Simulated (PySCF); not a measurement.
# The cost of calculations on CH6F2Ge2

CH6F2Ge2 (SMILES [F][GeH2][CH](F)[GeH3]) has 11 atoms, and is taken here as neutral and with spin multiplicity 1. An NMR calculation at the PBE0/pcSseg-1 level (163 basis functions) needed 20 s in PySCF, on 1 thread of an Arm Neoverse V2.

Neighbour distances include: Ge–F 1.75 Å, Ge–C 1.97 Å, C–F 1.39 Å, Ge–H 1.54 Å. NMR calculations, run with PySCF 2.14.0 (with in-house routines). Settings: pcSseg-1 (163 functions); density fitting. Each one ran with 1 thread of an Arm Neoverse V2.

| Method | Mean C shielding (ppm) | Mean H shielding (ppm) | HOMO–LUMO gap (eV) | Wall time |
| --- | --- | --- | --- | --- |
| LC-ωPBE | 109.8 | 26.58 | 13.01 | 32 s |
| PBE0 | 103.5 | 26.45 | 8.08 | 20 s |
| ωB97X-D | 104.8 | 26.61 | 11.72 | 27 s |

Times are wall-clock times, each measured once on a host shared with other jobs, which makes it rough. The results hold for the settings shown, and need not be converged.
